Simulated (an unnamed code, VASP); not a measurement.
Ni3In2Se2: results and run times by method

The system is a crystal of composition Ni3In2Se2. A relaxation of cell and atoms at the r²SCAN level (7 atoms, 8×8×8 k mesh) took 37 s in the unnamed code, on 4 threads of an Intel Xeon 6975P-C (Granite Rapids).

Starting cell: 7 atoms, space group R-3m, edges of 5.660 Å, angles of 57.2°, 17.15 Å³ per atom. Relaxation of cell and atoms, computed with the unnamed code. Settings: plane waves to 500 eV with PAW; an 8×8×8 k mesh; no spin polarisation. r²SCAN took 37 s on 4 threads of an Intel Xeon 6975P-C (Granite Rapids). Result: relaxed volume 17.14 Å³/atom, no gap.

Starting cell: 7 atoms, space group R-3m, edges of 5.661 Å, angles of 57.2°, 17.15 Å³ per atom. Relaxation of cell and atoms, computed with VASP 6.6.1. Further output: populations. Settings: plane waves to 580 eV with PAW (In, Ni, Se); a 5×5×5 k mesh; spin-polarised; PBE. Result: relaxed volume 17.66 Å³/atom, no gap.

The r²SCAN run was launched with:
    dft run input.yaml --threads 4 --pin off --max-ram 10240MiB --backend cpu --events-out ev --progress --plain --runs-dir out

Each time is the wall time of a single run on a host shared with other jobs, which makes it rough. The unnamed code was a development build of December 2026, and later builds may differ in speed. Results belong to these settings; their convergence is not shown here.
